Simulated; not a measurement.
CH3NOSnZn at 11 levels of theory: results, times and hardware

CH3NOSnZn has 8 atoms, and is taken here as neutral and with spin multiplicity 1. A run at the CCSD(T)/def2-TZVPP level (249 basis functions) finished in 6.0 min, on 4 threads of an Arm Neoverse V2. Every run below took under ten minutes.

Neighbour distances include: Sn–O 2.09 Å, Sn–C 2.35 Å, Zn–O 2.26 Å, C–N 1.19 Å. Single points, computed with an electronic-structure code. Settings: core potential. Each one ran with 4 threads of an Arm Neoverse V2.

Method        Basis                       Energy (hartree)  Correlation energy (hartree)  HOMO–LUMO gap (eV)  Dipole (D)  Wall time  Notes
BLYP-D4       def2-TZVPP (249 functions)  −2163.66286       –                             1.99                –           2.5 s
revPBE-D4     def2-TZVPP (249 functions)  −2163.53555       –                             1.97                –           2.4 s
B97M-V        def2-TZVPP (249 functions)  −2163.24314       –                             2.06                –           12 s
r²SCAN-D4     def2-TZVPP (249 functions)  −2163.60516       –                             2.14                1.93        6.0 s      also forces
CAM-B3LYP-D4  def2-TZVPP (249 functions)  −2163.65399       –                             5.16                –           5.0 s
HSE06-D4      def2-TZVPP (249 functions)  −2163.18178       –                             2.54                –           4.7 s
PBE0-D4       def2-TZVPP (249 functions)  −2163.19281       –                             3.26                –           4.2 s
PBE-QIDH      def2-TZVPP (249 functions)  −2162.70443       –                             –                   –           6.0 s      16 frozen orbitals
MP2           def2-QZVPP (443 functions)  −2161.86719       −1.71458                      –                   –           36 s       16 frozen orbitals
RPA@PBE       def2-TZVPP (249 functions)  −2162.01502       −2.00805                      –                   –           9.5 s      16 frozen orbitals
CCSD(T)       def2-TZVPP (249 functions)  −2161.53617       −1.43353                      –                   –           6.0 min    16 frozen orbitals

At the same numerical settings on the same kind of machine, PBE-QIDH/def2-TZVPP took about 2.4 times as long as BLYP-D4/def2-TZVPP, RPA@PBE/def2-TZVPP about 3.8 times and CCSD(T)/def2-TZVPP about 140 times. No ratio to BLYP-D4/def2-TZVPP is drawn for r²SCAN-D4/def2-TZVPP or MP2/def2-QZVPP, since the runs differ in settings.

The CCSD(T)/def2-TZVPP run was launched with:
    dft run in.yaml --threads 4 --pin off --events-out ev --progress --plain --max-ram 10444MiB

Each time is the wall time of a single run on a shared host, where other jobs can slow it. The times of the program are those of a development build of December 2026. Unless noted, its times include a search for a lower state from other starts. Results belong to these settings; their convergence is not shown here.
